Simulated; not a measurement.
# MgCdO2 at 3 levels of theory: results, times and hardware

The system is a crystal of composition MgCdO2. A run at the HSE06 level (16 atoms, 4×4×4 k mesh) took 2.0 min, on 4 threads of an Arm Neoverse V2. Every run below took under five minutes.

Cell: 16 atoms, space group Imma, edges of 6.336, 6.353 and 6.353 Å, angles of 60.2°, 60.1° and 60.1°, 11.34 Å³ per atom. Single points with bands on a path, computed with an electronic-structure code. Settings: no spin polarisation. Each run used 4 threads of an Arm Neoverse V2.

| Method | Basis | k mesh | Gap (eV) | Pressure (GPa) | Largest force (eV/Å) | Wall time | Notes |
| --- | --- | --- | --- | --- | --- | --- | --- |
| PBEsol | PAW, 420 eV | 4×4×4 | 0.41 | 0.0 | 0.002 | 5.5 s | also forces and stress |
| r²SCAN | PAW, 500 eV | 8×8×8 | 1.09 | 0.5 | 0.033 | 50 s | also forces and stress |
| HSE06 | PAW, 420 eV | 4×4×4 | 1.94 | – | – | 2.0 min |  |

No ratio to PBEsol is drawn for r²SCAN or HSE06, since the runs differ in settings. From PBEsol to HSE06 the gap goes from 0.41 to 1.94 eV.

The HSE06 run was launched with `dft run input.yaml --threads 4 --pin off --max-ram 10240MiB --backend cpu --events-out ev --progress --plain --runs-dir out`.

Each time is the wall time of a single run on a host shared with other jobs, which makes it rough. The program was a development build of December 2026, and later builds may differ in speed. Gaps are read on the k mesh, which can miss the band edges. Results belong to these settings; their convergence is not shown here.
